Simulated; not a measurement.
# How long does r²SCAN take for LiZr2N3?

The system is a crystal of composition LiZr2N3. A relaxation of cell and atoms at the r²SCAN+rVV10 level (6 atoms, 6×6×8 k mesh) took 83 s, on 2 threads of an Intel Xeon at 2.5 GHz (Skylake/Cascade Lake). Every run below took under five minutes.

Starting cell: 6 atoms, space group P6/mmm, edges of 5.676, 5.676 and 2.916 Å, angles of 90°, 90° and 120°, 13.56 Å³ per atom. Relaxation of cell and atoms, computed with an electronic-structure code. Settings: plane waves to 500 eV with PAW; a 6×6×8 k mesh; no spin polarisation. r²SCAN+rVV10 took 83 s on 2 threads of an Intel Xeon at 2.5 GHz (Skylake/Cascade Lake). Result: relaxed volume 13.76 Å³/atom, no gap.

Starting cell: 6 atoms, space group P6/mmm, edges of 5.728, 5.728 and 2.940 Å, angles of 90°, 90° and 120°, 13.92 Å³ per atom. Relaxation of cell and atoms, computed with an electronic-structure code. Settings: plane waves to 420 eV with PAW; a 12×12×12 k mesh; no spin polarisation. PBE took 69 s on 1 thread of an Arm Neoverse V2. Result: relaxed volume 13.92 Å³/atom, no gap.

The r²SCAN+rVV10 run was launched with `dft run input.yaml --threads 2 --pin off --max-ram 2211MiB --backend cpu --events-out ev --progress --plain --runs-dir out`.

Times are wall-clock times, each measured once on a shared host, where other jobs can slow it. The times of the program are those of a development build of December 2026. Results belong to these settings; their convergence is not shown here.
